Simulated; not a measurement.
How long does MP2 take for C32H20ClN4Rh?

C32H20ClN4Rh has 58 atoms, and is taken here as neutral and with spin multiplicity 3, which need not be its ground state. A run at the MP2/def2-SVP level (653 basis functions) needed 34 s, on one NVIDIA H100 GPU and 4 threads of an AMD EPYC 7R13 (Zen 3), building on an earlier run.

Neighbour distances include: Rh–Cl 2.43 Å, Rh–N 2.03 to 2.05 Å, C–N 1.38 to 1.39 Å, C–C 1.37 to 1.50 Å. Single points, run with an electronic-structure code. Settings: unrestricted; no search from other starts; core potential; started from an earlier run. Each run used one NVIDIA H100 GPU and 4 threads of an AMD EPYC 7R13 (Zen 3).

Method     Basis                       Energy (hartree)  Correlation energy (hartree)  Wall time  Notes
PBE-D4     def2-TZVP (1313 functions)  −2020.02924       –                             20 s       density fitting
revPBE-D4  def2-TZVP (1313 functions)  −2021.76464       –                             21 s       density fitting
r²SCAN-D4  def2-TZVP (1313 functions)  −2021.12776       –                             31 s       density fitting
HF         def2-TZVP (1313 functions)  −2011.02331       –                             71 s       density fitting
PBE0-D4    def2-TZVP (1313 functions)  −2020.07647       –                             31 s       density fitting
MP2        def2-SVP (653 functions)    −2014.39284       −5.09784                      34 s       41 frozen orbitals

No ratio to PBE-D4/def2-TZVP is drawn for r²SCAN-D4/def2-TZVP, PBE0-D4/def2-TZVP or MP2/def2-SVP, because of different settings or a start from an earlier run. ⟨S²⟩ of the unrestricted determinant reaches 5.27, against 2.00 for a pure spin state.

The MP2/def2-SVP run was launched with:
    dft run in.yaml --threads 4 --pin off --events-out ev --progress --plain --max-ram 46080MiB --backend cuda --devices 0, --max-vram 37GiB

Times are wall-clock times, each measured once on a host shared with other jobs, which makes it rough. Other jobs may have used the GPU too. The times of the program are those of a development build of December 2026. Results belong to these settings; their convergence is not shown here.
